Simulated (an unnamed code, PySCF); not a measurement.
# HSO2 at 13 levels of theory: results, times and hardware

HSO2 has 4 atoms, and is taken here as neutral and with spin multiplicity 2.

Neighbour distances: S–O 1.48 to 1.49 Å, S–H 1.62 Å. Single points, run with the unnamed code. Settings: STO-3G (20 functions); unrestricted. Each one ran with 1 thread of an Arm Neoverse V2.

| Method | Energy (hartree) | Correlation energy (hartree) | Wall time | Notes |
| --- | --- | --- | --- | --- |
| BLYP | −542.39595 | – | 1.8 s |  |
| PBE | −542.14768 | – | 1.8 s |  |
| r²SCAN | −542.41396 | – | 6.0 s |  |
| HF | −541.14136 | – | 0.38 s |  |
| HSE06 | −542.17894 | – | 2.4 s |  |
| PBE0 | −542.19075 | – | 2.0 s |  |
| ωB97M-V | −542.48388 | – | 29 s |  |
| B2PLYP | −542.08669 | – | 4.2 s | 7 frozen orbitals |
| MP2 | −541.23568 | −0.09431 | 0.46 s | 7 frozen orbitals |
| RPA@PBE | −541.38153 | −0.32611 | 2.3 s | 7 frozen orbitals |
| full CI | −541.30140 | – | 4.8 s | 7 frozen orbitals |

No ratio to PBE is drawn for the higher levels, because of different settings or searches for a lower state. ⟨S²⟩ of the unrestricted determinant reaches 1.09, against 0.75 for a pure spin state.

Another geometry was used too. Neighbour distances: S–O 1.53 Å, S–H 1.43 Å. Single points, run with PySCF 2.14.0 (with in-house routines). Settings: ma-def2-TZVP (117 functions); unrestricted. Hardware for each run: 1 thread of an Intel Xeon 6985P-C.

| Method | Energy (hartree) | Correlation energy (hartree) | Dipole (D) | Notes |
| --- | --- | --- | --- | --- |
| HF | −547.80267 | – | 3.38 | density fitting |
| ωB97X-D3(BJ) | −549.25761 | – | 3.11 | density fitting |
| MP2 | −548.45674 | −0.65388 | – | 7 frozen orbitals |
| CCSD(T) | −548.49969 | −0.69683 | – | 7 frozen orbitals |

MP2 gives 94 % of the correlation energy of CCSD(T). The T1 diagnostic reaches 0.046, so coupled cluster is less dependable here than usual.

The full CI/STO-3G run was launched with `dft run run.yaml --threads 1 --pin off --max-ram 2610MiB --events-out events.jsonl --progress --plain --runs-dir runs`.

Each time is the wall time of a single run on a shared host, where other jobs can slow it. The unnamed code was a development build of December 2026, and later builds may differ in speed. Unless noted, its times include a search for a lower state from other starts. The results hold for the settings shown, and need not be converged.
